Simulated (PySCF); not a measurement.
# How long does PBE0 take for C7H6F2?

C7H6F2 (SMILES FC1=CCC=CC(F)=C1) has 15 atoms, and is taken here as neutral and with spin multiplicity 1. An NMR calculation at the PBE0/IGLO-II level (234 basis functions) finished in 76 s in PySCF, on 1 thread of an Arm Neoverse N1.

Neighbour distances: C–F 1.35 to 1.36 Å, C–C 1.34 to 1.50 Å, C–H 1.08 to 1.09 Å. NMR calculations with field gradients, computed with PySCF 2.14.0 (with in-house routines). Settings: density fitting. Each run used 1 thread of an Arm Neoverse N1.

| Method | Basis | Mean C shielding (ppm) | Mean H shielding (ppm) | HOMO–LUMO gap (eV) | Wall time | Notes |
| --- | --- | --- | --- | --- | --- | --- |
| PW91 | pcSseg-1 (183 functions) | 62.6 | 27.00 | 3.44 | 63 s | also a triplet excitation |
| PBE0 | IGLO-II (234 functions) | 70.1 | 27.47 | 5.36 | 76 s | also fields on a grid |
| X3LYP | ANO-RCC-VDZP (156 functions) | 71.4 | 27.12 | 5.16 | 72 s |  |

No ratio to PW91/pcSseg-1 is drawn for PBE0/IGLO-II or X3LYP/ANO-RCC-VDZP, since the runs differ in settings.

Each time is the wall time of a single run on a shared host, where other jobs can slow it. Results belong to these settings; their convergence is not shown here.
